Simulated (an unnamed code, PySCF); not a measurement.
# C3H5F3O at 13 levels of theory: results, times and hardware

C3H5F3O (SMILES FCOC(F)CF) has 12 atoms, and is taken here as neutral and with spin multiplicity 1. A run at the CCSD(T)/def2-TZVPP level (287 basis functions) took 8.0 min in the unnamed code, on 4 threads of an Arm Neoverse V2.

Neighbour distances: C–F 1.37 to 1.38 Å, C–O 1.38 Å, C–C 1.51 Å, C–H 1.09 to 1.10 Å. Single points, computed with the unnamed code. Each one ran with 4 threads of an Arm Neoverse V2.

| Method | Basis | Energy (hartree) | Correlation energy (hartree) | HOMO–LUMO gap (eV) | Dipole (D) | Wall time | Notes |
| --- | --- | --- | --- | --- | --- | --- | --- |
| LDA | def2-TZVPP (287 functions) | −488.76615 | – | 8.25 | – | 1.1 s |  |
| revPBE-D4 | def2-TZVPP (287 functions) | −492.13986 | – | 8.40 | – | 2.0 s |  |
| B97M-V | def2-TZVPP (287 functions) | −492.14763 | – | 9.19 | – | 8.5 s |  |
| r²SCAN-D4 | def2-TZVPP (287 functions) | −492.05294 | – | 9.29 | 1.68 | 4.4 s | also forces |
| HSE06-D4 | def2-TZVPP (287 functions) | −491.75988 | – | 10.24 | – | 3.3 s |  |
| PBE0-D4 | def2-TZVPP (287 functions) | −491.78219 | – | 11.03 | – | 2.9 s |  |
| r²SCAN0-D4 | def2-TZVPP (287 functions) | −491.98963 | – | 11.74 | – | 4.7 s |  |
| B2PLYP | def2-TZVPP (287 functions) | −491.96781 | – | – | – | 6.0 s | 7 frozen orbitals |
| MP2 | def2-QZVPP (549 functions) | −491.51886 | −1.60189 | – | – | 27 s | 7 frozen orbitals |
| RPA@PBE | def2-TZVPP (287 functions) | −492.09057 | −2.28108 | – | – | 6.5 s | 7 frozen orbitals |
| CCSD(T) | def2-TZVPP (287 functions) | −491.45197 | −1.55663 | – | – | 8.0 min | 7 frozen orbitals |

At the same numerical settings on the same kind of machine, B2PLYP/def2-TZVPP took about 5.2 times as long as LDA/def2-TZVPP, RPA@PBE/def2-TZVPP about 5.7 times and CCSD(T)/def2-TZVPP about 420 times. No ratio to LDA/def2-TZVPP is drawn for r²SCAN-D4/def2-TZVPP or MP2/def2-QZVPP, since the runs differ in settings.

Another geometry was used too. Neighbour distances: C–F 1.36 to 1.37 Å, C–O 1.38 Å, C–C 1.51 Å, C–H 1.10 Å. NMR calculations, computed with PySCF 2.14.0 (with in-house routines). Settings: pcSseg-1 (144 functions); density fitting. Each one ran with 1 thread of an Arm Neoverse V2.

| Method | Mean C shielding (ppm) | Mean H shielding (ppm) | HOMO–LUMO gap (eV) |
| --- | --- | --- | --- |
| PBE | 80.7 | 26.01 | 8.11 |
| BHandHLYP | 90.7 | 26.50 | 13.40 |

The CCSD(T)/def2-TZVPP run was launched with `dft run in.yaml --threads 4 --pin off --events-out ev --progress --plain --max-ram 11315MiB`.

Times are wall-clock times, each measured once on a host shared with other jobs, which makes it rough. The unnamed code was a development build of December 2026, and later builds may differ in speed. Unless noted, its times include a search for a lower state from other starts. Results belong to these settings; their convergence is not shown here.
